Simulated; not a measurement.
C2H8O2S2Zr at 6 levels of theory: results, times and hardware

C2H8O2S2Zr has 15 atoms, and is taken here with a charge of +1 and with spin multiplicity 2. A run at the B2PLYP/def2-TZVPP level (376 basis functions) finished in 21 s, on one NVIDIA H100 GPU and 2 threads of an AMD EPYC 7R13 (Zen 3). Every run below took under a minute.

Neighbour distances include: Zr–S 2.47 Å, Zr–O 1.89 to 1.90 Å, C–O 1.39 Å, S–H 1.35 Å. Single points, computed with an electronic-structure code. Settings: def2-TZVPP (376 functions); unrestricted; core potential. Hardware for each run: one NVIDIA H100 GPU and 2 threads of an AMD EPYC 7R13 (Zen 3).

Method     Energy (hartree)  Wall time  Notes
PBE-D4     −1074.36660       14 s
r²SCAN-D4  −1074.79957       17 s
B3LYP-D4   −1075.02328       17 s
PBE0-D4    −1074.39778       16 s
ωB97M-V    −1074.70043       31 s
B2PLYP     −1074.42950       21 s       14 frozen orbitals

No ratio to PBE-D4 is drawn for the higher levels, because of searches for a lower state. A busy host probably lengthened the runs of B3LYP-D4, PBE0-D4 and B2PLYP.

The B2PLYP run was launched with:
    dft run in.yaml --threads 2 --pin off --events-out ev --progress --plain --max-ram 32768MiB --backend cuda --devices 0, --max-vram 18GiB

Each time is the wall time of a single run on a host shared with other jobs, which makes it rough. Other jobs may have used the GPU too. The program was a development build of December 2026, and later builds may differ in speed. Unless noted, its times include a search for a lower state from other starts. Results belong to these settings; their convergence is not shown here.
